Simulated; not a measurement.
# In11As10H28: results and run times by method

In11As10H28 has 49 atoms, and is taken here with a charge of −1 and with spin multiplicity 3, which need not be its ground state. A run at the PBE0-D4/def2-TZVP level (1198 basis functions) finished in 42 s, on one NVIDIA H100 GPU and 11 threads of an AMD EPYC 7R13 (Zen 3). Every run below took under a minute.

Neighbour distances: In–As 2.64 to 2.78 Å, In–H 1.74 to 1.75 Å, As–H 1.53 Å. Single points, computed with an electronic-structure code. Settings: def2-TZVP (1198 functions); unrestricted; no search from other starts; density fitting; core potential. Each one ran with one NVIDIA H100 GPU and 11 threads of an AMD EPYC 7R13 (Zen 3).
- PBE-D4 (started from an earlier run): 22 s; energy −24464.26413 hartree
- PBE0-D4: 42 s; energy −24464.92674 hartree

No ratio is drawn from the two times, since the runs differ in settings.

The PBE0-D4 run was launched with `dft run in.yaml --threads 11 --pin off --events-out ev --progress --plain --max-ram 174080MiB --backend cuda --devices 0, --max-vram 75GiB`.

Times are wall-clock times, each measured once on a shared host, where other jobs can slow it. The program was a development build of December 2026, and later builds may differ in speed. Results belong to these settings; their convergence is not shown here.
